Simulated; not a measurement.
# The cost of calculations on VCu31I32

The system is a supercell of composition VCu31I32. A run at the HSE06 level (64 atoms, 1×1×1 shifted k mesh) finished in 74 s, on one NVIDIA GB200 GPU and 8 threads of an Arm Neoverse V2. Every run below took under five minutes.

Cell: 64 atoms, edges of 11.882 Å, angles of 90°, 26.21 Å³ per atom. Single point with forces, populations and analysis of states, computed with an electronic-structure code. Settings: plane waves to 420 eV with PAW; a 1×1×1 shifted k mesh; no spin polarisation; symmetry off. HSE06 took 74 s on one NVIDIA GB200 GPU and 8 threads of an Arm Neoverse V2. Result: gap 1.96 eV, largest force 0.362 eV/Å.

Starting cell: 64 atoms, edges of 11.882 Å, angles of 90°, 26.21 Å³ per atom. Its atoms' positions may differ from those above. Relaxation of the atoms, run with an electronic-structure code. Further output: populations. Settings: plane waves to 420 eV with PAW; a 1×1×1 shifted k mesh; no spin polarisation; symmetry off. PBEsol took 6.6 s on one NVIDIA GB200 GPU and 8 threads of an Arm Neoverse V2. Result: gap 0.30 eV.

The HSE06 run was launched with `dft run in.yaml --threads 8 --pin off --max-ram 118750MiB --runs-dir r --events-out ev --progress --plain --backend cuda --devices 0, --max-vram 170GiB`.

Each time is the wall time of a single run on a shared host, where other jobs can slow it. Other jobs may have used the GPU too. The program was a development build of December 2026, and later builds may differ in speed. Gaps lie between the cell's highest filled and lowest empty level on the k mesh. The results hold for the settings shown, and need not be converged.
